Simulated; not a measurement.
# C24H18S2: results and run times by method

C24H18S2 has 44 atoms, and is taken here with a charge of +1 and with spin multiplicity 2. A run at the PBE0-D4/def2-TZVP level (926 basis functions) took 22 s, on one NVIDIA H100 GPU and 2 threads of an AMD EPYC 7R13 (Zen 3). Every run below took under a minute.

Neighbour distances: C–S 1.77 Å, C–C 1.40 to 1.48 Å, S–H 1.36 Å, C–H 1.10 Å. Single points, computed with an electronic-structure code. Settings: def2-TZVP (926 functions); unrestricted; no search from other starts; density fitting. Hardware for each run: one NVIDIA H100 GPU and 2 threads of an AMD EPYC 7R13 (Zen 3).

| Method | Energy (hartree) | Wall time | Notes |
| --- | --- | --- | --- |
| PBE-D4 | −1720.43984 | 15 s | started from an earlier run |
| PBE0-D4 | −1720.55859 | 22 s |  |

No ratio is drawn from the two times, since the runs differ in settings.

The PBE0-D4 run was launched with `dft run in.yaml --threads 2 --pin off --events-out ev --progress --plain --max-ram 32768MiB --backend cuda --devices 0, --max-vram 18GiB`.

Each time is the wall time of a single run on a shared host, where other jobs can slow it. Other jobs may have used the GPU too. The times of the program are those of a development build of December 2026. The results hold for the settings shown, and need not be converged.
